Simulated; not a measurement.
# The cost of calculations on Ge2NH

Ge2NH has 4 atoms, and is taken here as neutral and with spin multiplicity 1. A run at the CCSDT(Q)/cc-pVTZ level (130 basis functions) needed 12 s, on one NVIDIA H100 GPU and 2 threads of an AMD EPYC 7R13 (Zen 3).

Neighbour distances: Ge–Ge 2.45 Å, Ge–N 1.65 Å, Ge–H 1.59 Å. Single points, run with an electronic-structure code.

| Method | Basis | Energy (hartree) | Correlation energy (hartree) | Wall time | Hardware | Notes |
| --- | --- | --- | --- | --- | --- | --- |
| PBE | cc-pVDZ (73 functions) | −4208.50068 | – | 9.0 s | 1 thread, Arm Neoverse V2 | unrestricted |
| r²SCAN | cc-pVDZ (73 functions) | −4209.12437 | – | 37 s | 1 thread, Arm Neoverse V2 | unrestricted |
| HF | cc-pVDZ (73 functions) | −4205.58156 | – | 32 s | 1 thread, Arm Neoverse V2 | unrestricted |
| B3LYP | cc-pVDZ (73 functions) | −4209.26878 | – | 15 s | 1 thread, Arm Neoverse V2 | unrestricted |
| PBE0 | cc-pVDZ (73 functions) | −4208.58276 | – | 15 s | 1 thread, Arm Neoverse V2 | unrestricted |
| ωB97M-V | cc-pVDZ (73 functions) | −4208.91955 | – | 63 s | 1 thread, Arm Neoverse V2 | unrestricted |
| B2PLYP | cc-pVDZ (73 functions) | −4208.28620 | – | 28 s | 1 thread, Arm Neoverse V2 | 29 frozen orbitals; unrestricted |
| RPA@PBE | cc-pVDZ (73 functions) | −4206.06658 | −0.58999 | 15 s | 1 thread, Arm Neoverse V2 | 29 frozen orbitals; unrestricted |
| MRCISD+Q(8,8) | cc-pVDZ (73 functions) | −4205.93879 | – | 28 s | 1 thread, Arm Neoverse V2 | frozen core |
| CCSD(T) | cc-pVDZ (73 functions) | −4205.94065 | −0.40345 | 31 s | 1 thread, Arm Neoverse V2 | 29 frozen orbitals |
| CCSD(T) | cc-pVTZ (130 functions) | −4206.16815 | −0.47156 | 88 s | 1 thread, AMD EPYC 7R13 (Zen 3) | 29 frozen orbitals; also forces |
| CCSDT(Q) | cc-pVDZ (73 functions) | −4205.94614 | −0.40894 | 75 s | 1 thread, Arm Neoverse V2 | 29 frozen orbitals |
| CCSDT(Q) | cc-pVTZ (130 functions) | −4206.17399 | −0.47741 | 12 s | 1 × NVIDIA H100 + 2 threads, AMD EPYC 7R13 (Zen 3) | 29 frozen orbitals |

With matching settings and hardware, CCSD(T)/cc-pVDZ took about 1.1 times as long as MRCISD+Q(8,8)/cc-pVDZ, and CCSDT(Q)/cc-pVDZ about 2.7 times. No ratio to MRCISD+Q(8,8)/cc-pVDZ is drawn for CCSD(T)/cc-pVTZ or CCSDT(Q)/cc-pVTZ, since the runs differ in hardware and settings. ⟨S²⟩ of the unrestricted determinant reaches 1.29, against 0.00 for a pure spin state. CCSDT(Q)/cc-pVTZ lies 5.84 millihartree below CCSD(T)/cc-pVTZ. The T1 diagnostic reaches 0.047, so coupled cluster is less dependable here than usual.

The CCSDT(Q)/cc-pVTZ run was launched with `dft run in.yaml --threads 2 --pin off --events-out ev --progress --plain --max-ram 15360MiB --backend cuda --devices 0, --max-vram 18GiB`.

Times are wall-clock times, each measured once on a host shared with other jobs, which makes it rough. Other jobs may have used the GPU too. The program was a development build of December 2026, and later builds may differ in speed. Unless noted, its times include a search for a lower state from other starts. Results belong to these settings; their convergence is not shown here.
